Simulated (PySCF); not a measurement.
# What B97-D and PBE0 cost for C5H6O2

C5H6O2 (SMILES O=C(O)C1=CCC1) has 13 atoms, and is taken here as neutral and with spin multiplicity 1. An NMR calculation at the PBE0/pcSseg-1 level (149 basis functions) needed 15 s in PySCF, on 1 thread of an Arm Neoverse V2. Every run below took under a minute.

Neighbour distances: C–O 1.21 to 1.35 Å, C–C 1.34 to 1.55 Å, O–H 0.97 Å, C–H 1.07 to 1.09 Å. NMR calculations, run with PySCF 2.14.0 (with in-house routines). Settings: density fitting. Each one ran with 1 thread of an Arm Neoverse V2.

| Method | Basis | Mean C shielding (ppm) | Mean H shielding (ppm) | HOMO–LUMO gap (eV) | Wall time | Notes |
| --- | --- | --- | --- | --- | --- | --- |
| B97-D | def2-SVP (128 functions) | 95.0 | 28.25 | 4.03 | 15 s |  |
| PBE0 | pcSseg-1 (149 functions) | 80.1 | 27.71 | 6.37 | 15 s | also field gradients |

No ratio is drawn from the two times, since the runs differ in settings.

Times are wall-clock times, each measured once on a shared host, where other jobs can slow it. The results hold for the settings shown, and need not be converged.
